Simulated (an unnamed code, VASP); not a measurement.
# What PBE and r²SCAN cost for Cs2KVF6

The system is a crystal of composition Cs2KVF6. A run at the r²SCAN level (10 atoms, 6×6×6 k mesh) finished in 24 min in VASP, with 1 MPI rank on an Intel Xeon (Emerald Rapids).

Starting cell: 10 atoms, space group Fm-3m, edges of 6.397 Å, angles of 60°, 18.51 Å³ per atom. Relaxation of cell and atoms, run with the unnamed code. Further output: populations and fields on a grid. Settings: plane waves to 420 eV with PAW; an 8×8×8 k mesh; spin-polarised; PBE. Result: relaxed volume 19.44 Å³/atom, no gap, net moment 2.00 μB.

The cell is the same as at the start above. Single point with forces, stress and populations, computed with VASP 6.6.1. Settings: plane waves to 660 eV with PAW (Cs_sv, F, K_sv, V_sv); a 6×6×6 k mesh; spin-polarised. r²SCAN took 24 min with 1 MPI rank on an Intel Xeon (Emerald Rapids). Result: no gap, pressure 0.0 GPa, largest force 0.138 eV/Å, net moment 2.00 μB.

The time of r²SCAN includes a first step with PBE, which took 7.2 min.

Each step of the r²SCAN run was launched with `mpirun -np 1 vasp_std > vasp.out`.

Times are wall-clock times, each measured once on a shared host, where other jobs can slow it. The results hold for the settings shown, and need not be converged.
